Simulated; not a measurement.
# The cost of calculations on Rb3YF6

The system is a crystal of composition Rb3YF6. A run at the r²SCAN level (10 atoms, 6×6×6 k mesh) finished in 31 s, on 2 threads of an Arm Neoverse V1. Every run below took under a minute.

Cell: 10 atoms, space group I4/mmm, edges of 6.891 Å, angles of 119°, 119° and 91.7°, 23.46 Å³ per atom. Single points with forces, stress and bands on a path, run with an electronic-structure code. Settings: a 6×6×6 k mesh; no spin polarisation. Hardware for each run: 2 threads of an Arm Neoverse V1.
- PBE (plane waves to 420 eV with PAW): 12 s; gap 5.07 eV, pressure 1.3 GPa, largest force 0.124 eV/Å
- r²SCAN (plane waves to 500 eV with PAW): 31 s; gap 5.76 eV, pressure 0.0 GPa, largest force 0.002 eV/Å

No cost ratio is given, since the runs differ in settings.

Starting cell: 10 atoms, space group I4/mmm, edges of 6.879 Å, angles of 118.4°, 118.4° and 92.9°, 23.56 Å³ per atom. Relaxation of cell and atoms, run with an electronic-structure code. Settings: plane waves to 500 eV with PAW; a 6×6×6 k mesh; no spin polarisation. r²SCAN+rVV10 took 51 s on 4 threads of an Intel Xeon Platinum 8488C (Sapphire Rapids). Result: relaxed volume 22.80 Å³/atom, gap 5.59 eV.

The r²SCAN run was launched with `dft run input.yaml --threads 2 --pin off --max-ram 3686MiB --backend cpu --events-out ev --progress --plain --runs-dir out`.

Each time is the wall time of a single run on a host shared with other jobs, which makes it rough. The program was a development build of December 2026, and later builds may differ in speed. Gaps are read on the k mesh, which can miss the band edges. Results belong to these settings; their convergence is not shown here.
